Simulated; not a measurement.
# How long does CCSD(T) take for C3H6S?

C3H6S (SMILES C#C.CS) has 10 atoms, and is taken here as neutral and with spin multiplicity 1. A run at the CCSD(T)/def2-TZVPPD level (264 basis functions) finished in 2.0 min, on 4 threads of an Arm Neoverse V1. Every run below took under five minutes.

Neighbour distances: C–S 1.81 Å, C–C 1.20 Å, S–H 1.34 Å, C–H 1.06 to 1.09 Å. No bond of normal length joins CH4S and C2H2, which come within 2.61 Å. Single points, computed with an electronic-structure code. Each one ran with 4 threads of an Arm Neoverse V1.

| Method | Basis | Energy (hartree) | Correlation energy (hartree) | Wall time | Notes |
| --- | --- | --- | --- | --- | --- |
| PBE-D4 | def2-TZVPPD (264 functions) | −515.75749 | – | 1.9 s |  |
| revPBE-D4 | def2-TZVPPD (264 functions) | −516.00442 | – | 2.0 s |  |
| B97M-V | def2-TZVPPD (264 functions) | −515.99104 | – | 8.0 s |  |
| r²SCAN-D4 | def2-TZVPPD (264 functions) | −515.98558 | – | 3.9 s |  |
| HF | STO-3G (30 functions) | −508.75011 | – | 0.10 s |  |
| B3LYP-D4 | def2-TZVPPD (264 functions) | −516.12946 | – | 2.8 s |  |
| HSE06-D4 | def2-TZVPPD (264 functions) | −515.78807 | – | 2.8 s |  |
| ωB97M-V | def2-TZVPPD (264 functions) | −516.00440 | – | 8.5 s |  |
| B2PLYP | def2-TZVPPD (264 functions) | −515.85730 | – | 6.5 s | 8 frozen orbitals |
| MP2 | def2-QZVPPD (466 functions) | −515.34506 | −0.72306 | 23 s | 8 frozen orbitals |
| CCSD(T) | def2-TZVPPD (264 functions) | −515.36238 | −0.75649 | 2.0 min | 8 frozen orbitals |

On like hardware and at like settings, ωB97M-V/def2-TZVPPD took about 4.5 times as long as PBE-D4/def2-TZVPPD, B2PLYP/def2-TZVPPD about 3.4 times and CCSD(T)/def2-TZVPPD about 64 times. No ratio to PBE-D4/def2-TZVPPD is drawn for MP2/def2-QZVPPD, since the runs differ in settings.

The CCSD(T)/def2-TZVPPD run was launched with `dft run in.yaml --threads 4 --pin off --events-out ev --progress --plain --max-ram 9574MiB`.

Times are wall-clock times, each measured once on a host shared with other jobs, which makes it rough. The program was a development build of December 2026, and later builds may differ in speed. Unless noted, its times include a search for a lower state from other starts. Results belong to these settings; their convergence is not shown here.
